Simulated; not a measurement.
The cost of calculations on Si2H5SO

Si2H5SO (SMILES O[SiH2]S[SiH2]) has 9 atoms, and is taken here as neutral and with spin multiplicity 2. A run at the CCSD(T)/def2-TZVPP level (227 basis functions) took 3.3 min, on 4 threads of an Arm Neoverse V2. Every run below took under five minutes.

Neighbour distances: Si–S 2.13 to 2.14 Å, Si–O 1.64 Å, Si–H 1.48 to 1.50 Å, O–H 0.96 Å. Single points, computed with an electronic-structure code. Settings: unrestricted. Each run used 4 threads of an Arm Neoverse V2.

Method      Basis                       Energy (hartree)  Correlation energy (hartree)  Dipole (D)  Wall time  Notes
BLYP-D4     def2-TZVPP (227 functions)  −1055.51554       –                             –           2.8 s
revPBE-D4   def2-TZVPP (227 functions)  −1055.32786       –                             –           2.8 s
B97M-V      def2-TZVPP (227 functions)  −1055.25178       –                             –           11 s
r²SCAN-D4   def2-TZVPP (227 functions)  −1055.41304       –                             1.41        7.0 s      also forces
HSE06-D4    def2-TZVPP (227 functions)  −1055.04292       –                             –           4.3 s
PBE0-D4     def2-TZVPP (227 functions)  −1055.06748       –                             –           4.2 s
r²SCANh-D4  def2-TZVPP (227 functions)  −1055.40383       –                             –           7.5 s
B2PLYP      def2-TZVPP (227 functions)  −1055.10464       –                             –           5.5 s      16 frozen orbitals
MP2         def2-QZVPP (417 functions)  −1054.03719       −0.69824                      –           17 s       16 frozen orbitals
RPA@PBE     def2-TZVPP (227 functions)  −1054.36374       −1.12017                      –           4.6 s      16 frozen orbitals
CCSD(T)     def2-TZVPP (227 functions)  −1054.02678       −0.72100                      –           3.3 min    16 frozen orbitals

No ratio to BLYP-D4/def2-TZVPP is drawn for the higher levels, because of different settings or searches for a lower state.

The CCSD(T)/def2-TZVPP run was launched with:
    dft run in.yaml --threads 4 --pin off --events-out ev --progress --plain --max-ram 10444MiB

Each time is the wall time of a single run on a shared host, where other jobs can slow it. The program was a development build of December 2026, and later builds may differ in speed. Unless noted, its times include a search for a lower state from other starts. Results belong to these settings; their convergence is not shown here.
